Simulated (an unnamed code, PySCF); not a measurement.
# What r²SCAN and CCSD(T) cost for C5H6N2

C5H6N2 (SMILES CC(C#N)CC#N) has 13 atoms, and is taken here as neutral and with spin multiplicity 1. A run at the CCSD(T)/def2-SVP level (128 basis functions) took 27 s in the unnamed code, on 2 threads of an Arm Neoverse V2.

Neighbour distances: C–N 1.17 Å, C–C 1.46 to 1.56 Å, C–H 1.11 Å. Single points, computed with the unnamed code. Hardware for each run: 2 threads of an Arm Neoverse V2.

| Method | Basis | Energy (hartree) | Correlation energy (hartree) | Wall time | Notes |
| --- | --- | --- | --- | --- | --- |
| MP2 | def2-TZVPP (301 functions) | −303.01671 | −1.19019 | 11 s | 7 frozen orbitals |
| CCSD(T) | def2-SVP (128 functions) | −302.55063 | −1.06639 | 27 s | 7 frozen orbitals |

No ratio is drawn from the two times, since the runs differ in settings.

Another geometry was used too. Neighbour distances: C–N 1.12 to 1.15 Å, C–C 1.43 to 1.54 Å, C–H 1.08 to 1.11 Å. TDDFT calculation with polarisability, computed with PySCF 2.14.0 (with in-house routines). Settings: def2-SVPD (188 functions); density fitting; CAM-B3LYP (5 singlets and 2 triplets). Result: lowest singlet excitation 7.55 eV, HOMO–LUMO gap 11.64 eV.

Another geometry was used too. Neighbour distances: C–N 1.14 Å, C–C 1.44 to 1.54 Å, C–H 1.09 to 1.10 Å. Single point, computed with the unnamed code. Settings: def2-SVP (128 functions); no search from other starts. r²SCAN-D4 took 2.1 s on 2 threads of an Arm Neoverse V2. Result: energy −303.20094 hartree, HOMO–LUMO gap 7.98 eV.

The CCSD(T)/def2-SVP run was launched with `dft run input.yaml --threads 2 --pin off --max-ram 5220MiB --events-out events.jsonl --progress --plain --runs-dir runs`.

Times are wall-clock times, each measured once on a host shared with other jobs, which makes it rough. The unnamed code was a development build of December 2026, and later builds may differ in speed. Unless noted, its times include a search for a lower state from other starts. The results hold for the settings shown, and need not be converged.
